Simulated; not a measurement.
# What r²SCAN and CCSD(T) cost for C2H6FSc

C2H6FSc has 10 atoms, and is taken here as neutral and with spin multiplicity 1. A run at the CCSD(T)/def2-SVP level (103 basis functions) needed 11 s, on 2 threads of an Arm Neoverse V1. Every run below took under a minute.

Neighbour distances include: Sc–F 1.81 Å, Sc–C 2.15 Å, C–C 1.52 Å, Sc–H 1.83 Å. Single points, computed with an electronic-structure code. Each one ran with 2 threads of an Arm Neoverse V1.

| Method | Basis | Energy (hartree) | Correlation energy (hartree) | Wall time | Notes |
| --- | --- | --- | --- | --- | --- |
| MP2 | def2-TZVPP (241 functions) | −939.47113 | −0.90963 | 5.7 s | 8 frozen orbitals |
| CCSD(T) | def2-SVP (103 functions) | −939.01412 | −0.76726 | 11 s | 8 frozen orbitals |

No cost ratio is given, since the runs differ in settings.

Another geometry was used too. Neighbour distances include: Sc–F 1.82 Å, Sc–C 2.29 Å, C–C 1.56 Å, Sc–H 1.84 Å. Single point, computed with an electronic-structure code. Settings: def2-SVP (103 functions); no search from other starts. r²SCAN-D4 took 2.1 s on 2 threads of an Arm Neoverse V1. Result: energy −940.04644 hartree, HOMO–LUMO gap 2.46 eV.

The CCSD(T)/def2-SVP run was launched with `dft run input.yaml --threads 2 --pin off --max-ram 5220MiB --events-out events.jsonl --progress --plain --runs-dir runs`.

Times are wall-clock times, each measured once on a host shared with other jobs, which makes it rough. The program was a development build of December 2026, and later builds may differ in speed. Unless noted, its times include a search for a lower state from other starts. The results hold for the settings shown, and need not be converged.
